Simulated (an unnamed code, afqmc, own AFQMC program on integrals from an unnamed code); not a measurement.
Timings for C2H2F3O: PBE, CCSD(T) and more

C2H2F3O has 8 atoms, and is taken here as neutral and with spin multiplicity 2. A run at the CCSD(T)/def2-TZVPP level (214 basis functions) finished in 29 s in the unnamed code, on one NVIDIA H100 GPU and 1 thread of an AMD EPYC 7R13 (Zen 3).

Neighbour distances: C–F 1.33 to 1.34 Å, C–O 1.34 Å, C–C 1.52 Å, C–H 1.11 Å. Single points, computed with the unnamed code. Settings: unrestricted. Each run used one NVIDIA H100 GPU and 1 thread of an AMD EPYC 7R13 (Zen 3).

Method   Basis                       Energy (hartree)  Correlation energy (hartree)  Wall time  Notes
PBE      def2-TZVP (198 functions)   −451.84458        –                             11 s
r²SCAN   def2-TZVP (198 functions)   −452.10214        –                             14 s
B3LYP    def2-TZVP (198 functions)   −452.29810        –                             14 s
PBE0     def2-TZVP (198 functions)   −451.84836        –                             14 s
ωB97M-V  def2-TZVP (198 functions)   −452.18038        –                             23 s
B2PLYP   def2-TZVP (198 functions)   −452.02252        –                             17 s       6 frozen orbitals
MP2      def2-QZVPP (402 functions)  −451.62023        −1.35982                      9.5 s      6 frozen orbitals
CCSD(T)  def2-TZVPP (214 functions)  −451.55666        −1.31573                      29 s       6 frozen orbitals

No ratio to PBE/def2-TZVP is drawn for the higher levels, because of different settings or searches for a lower state. A busy host probably lengthened the run of CCSD(T)/def2-TZVPP.

The geometry is the same as above. Single point, computed with afqmc (an in-house AFQMC program). Settings: def2-SVP (94 functions); unrestricted; 37 correlated electrons; integrals made beforehand; AFQMC/HF (phaseless, with the HF trial state; statistical error 2.04 millihartree) on one NVIDIA H100 GPU and 2 threads of an AMD EPYC 7R13 (Zen 3). Result: energy −450.69570 hartree.

Neighbour distances at the start: C–F 1.35 to 1.36 Å, C–O 1.34 Å, C–C 1.54 Å, C–H 1.13 Å. Geometry optimisations, run with the unnamed code. Settings: unrestricted.

Method     Basis                       Energy (hartree)  Dipole (D)  Wall time  Hardware
PBE-D4     def2-SVP (94 functions)     −451.30786        2.02        33 s       4 threads, AMD EPYC (Zen 3)
r²SCAN-D4  def2-TZVPP (214 functions)  −452.10458        2.15        2.4 min    4 threads, Arm Neoverse V1
B3LYP-D4   def2-TZVPP (214 functions)  −452.30690        2.19        92 s       4 threads, Arm Neoverse V1

No ratio to PBE-D4/def2-SVP is drawn for r²SCAN-D4/def2-TZVPP or B3LYP-D4/def2-TZVPP, since the runs differ in hardware and settings.

The CCSD(T)/def2-TZVPP run was launched with:
    dft run in.yaml --threads 1 --pin off --events-out ev --progress --plain --max-ram 16896MiB --backend cuda --devices 0, --max-vram 18GiB

Each time is the wall time of a single run on a host shared with other jobs, which makes it rough. Other jobs may have used the GPU too. The unnamed code was a development build of December 2026, and later builds may differ in speed. Unless noted, its times include a search for a lower state from other starts. The results hold for the settings shown, and need not be converged.
